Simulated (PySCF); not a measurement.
# C2H5O2 at 3 levels of theory: results, times and hardware

C2H5O2 (SMILES C[OH+]C=O) has 9 atoms, and is taken here with a charge of +1 and with spin multiplicity 1. A run at the PBE0-D3(BJ)/def2-TZVP level (154 basis functions) finished in 3.6 s in PySCF, on 1 thread of an Arm Neoverse V1. Every run below took under ten seconds.

Neighbour distances: C–O 1.16 to 1.50 Å, O–H 0.98 Å, C–H 1.10 Å. Single points, run with PySCF 2.14.0 (with in-house routines). Settings: def2-TZVP (154 functions); density fitting. Hardware for each run: 1 thread of an Arm Neoverse V1.

| Method | Energy (hartree) | HOMO–LUMO gap (eV) | Wall time |
| --- | --- | --- | --- |
| LDA | −227.62746 | 5.92 | 7.6 s |
| B97-2 | −229.35515 | 8.53 | 3.4 s |
| PBE0-D3(BJ) | −229.18012 | 8.91 | 3.6 s |

At the same numerical settings on the same kind of machine, PBE0-D3(BJ) took about 0.47 times as long as LDA. A ratio under one can come from fewer iterations or a quieter host.

Times are wall-clock times, each measured once on a host shared with other jobs, which makes it rough. Results belong to these settings; their convergence is not shown here.
